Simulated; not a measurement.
# What PBE and HSE06 cost for Nb2C

The system is a crystal of composition Nb2C. A run at the HSE06 level (12 atoms, 2×6×4 k mesh) needed 50 s, on 8 threads of an Arm Neoverse V2. Every run below took under ten minutes.

Cell: 12 atoms, space group Pnma, edges of 10.868, 3.073 and 4.948 Å, angles of 90°, 13.77 Å³ per atom. Single points with forces and stress, run with an electronic-structure code. Settings: no spin polarisation.

| Method | Basis | k mesh | Gap (eV) | Pressure (GPa) | Largest force (eV/Å) | Wall time | Hardware |
| --- | --- | --- | --- | --- | --- | --- | --- |
| PBEsol | PAW (an earlier set), 420 eV | 6×18×12 | none | 0.0 | 0.007 | 17 s | 8 threads, Intel Xeon Platinum 8488C (Sapphire Rapids) |
| r²SCAN | PAW (an earlier set), 500 eV | 4×12×8 | none | 5.9 | 0.266 | 12 s | 8 threads, Intel Xeon Platinum 8488C (Sapphire Rapids) |
| HSE06 | PAW (an earlier set), 420 eV | 2×6×4 | none | 1.2 | 0.101 | 50 s | 8 threads, Arm Neoverse V2 |

No ratio to PBEsol is drawn for r²SCAN or HSE06, since the runs differ in hardware or settings.

Starting cell: 12 atoms, space group Pnma, edges of 11.036, 3.106 and 4.992 Å, angles of 90°, 14.26 Å³ per atom. Relaxations of cell and atoms, computed with an electronic-structure code. Settings: no spin polarisation.

| Method | Basis | k mesh | Relaxed volume (Å³/atom) | Gap (eV) | Wall time | Hardware | Notes |
| --- | --- | --- | --- | --- | --- | --- | --- |
| PBE-D3(BJ) | PAW (an earlier set), 420 eV | 2×6×4 | 13.73 | none | 10 s | 8 threads, Intel Xeon 6975P-C (Granite Rapids) |  |
| r²SCAN | PAW (an earlier set), 500 eV | 4×12×8 | 14.08 | none | 6.0 min | 8 threads, AMD EPYC 7R43 (Zen 3) | also fields on a grid |

No cost ratio is given, since the runs differ in hardware and settings.

The HSE06 run was launched with `dft run input.yaml --threads 8 --pin off --max-ram 22528MiB --backend cpu --events-out ev --progress --plain --runs-dir out`.

Times are wall-clock times, each measured once on a host shared with other jobs, which makes it rough. The program was a development build of December 2026, and later builds may differ in speed. The results hold for the settings shown, and need not be converged.
